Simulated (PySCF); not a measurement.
# C6H3F2 at 2 levels of theory: results, times and hardware

C6H3F2 (SMILES Fc1[c-]ccc(F)c1) has 11 atoms, and is taken here with a charge of −1 and with spin multiplicity 1. An NMR calculation at the PBE0/pcSseg-1 level (151 basis functions) took 13 s in PySCF, on 1 thread of an AMD EPYC 7R43 (Zen 3). Every run below took under a minute.

Neighbour distances: C–F 1.36 to 1.38 Å, C–C 1.38 to 1.41 Å, C–H 1.09 to 1.10 Å. NMR calculation, run with PySCF 2.14.0 (with in-house routines). Settings: pcSseg-1 (151 functions); density fitting. PBE0 took 13 s on 1 thread of an AMD EPYC 7R43 (Zen 3). Result: mean C shielding 34.3 ppm, mean H shielding 24.68 ppm, HOMO–LUMO gap 4.70 eV.

The geometry is the same as above. Single point, computed with PySCF 2.14.0 (with in-house routines). Settings: ma-def2-TZVP (298 functions); density fitting. ωB97X-D3(BJ) took 25 s on 1 thread of an AMD EPYC 7R43 (Zen 3). Result: energy −430.38342 hartree, HOMO–LUMO gap 6.93 eV.

Each time is the wall time of a single run on a host shared with other jobs, which makes it rough. Results belong to these settings; their convergence is not shown here.
